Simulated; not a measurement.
# What PBE and HSE06 cost for C2H6HgO2

C2H6HgO2 has 11 atoms, and is taken here with a charge of +1 and with spin multiplicity 2. A run at the HSE06-D4/def2-TZVP level (203 basis functions) finished in 16 s, on 4 threads of an Intel Xeon Platinum 8259CL (Cascade Lake), building on an earlier run. Every run below took under a minute.

Neighbour distances: Hg–O 2.00 Å, C–O 1.41 Å, C–H 1.11 to 1.12 Å. Single points, computed with an electronic-structure code. Settings: def2-TZVP (203 functions); unrestricted; no search from other starts; core potential. Each run used 4 threads of an Intel Xeon Platinum 8259CL (Cascade Lake).
- PBE-D4 (started from an earlier run): 4.8 s; energy −383.25844 hartree
- HSE06-D4 (started from an earlier run): 16 s; energy −383.18745 hartree
- PBE0-D4: 18 s; energy −383.19828 hartree

No ratio to PBE-D4 is drawn for HSE06-D4 or PBE0-D4, because of different settings or a start from an earlier run.

The HSE06-D4 run was launched with `dft run in.yaml --threads 4 --pin off --events-out ev --progress --plain --max-ram 8704MiB`.

Times are wall-clock times, each measured once on a shared host, where other jobs can slow it. The program was a development build of December 2026, and later builds may differ in speed. Results belong to these settings; their convergence is not shown here.
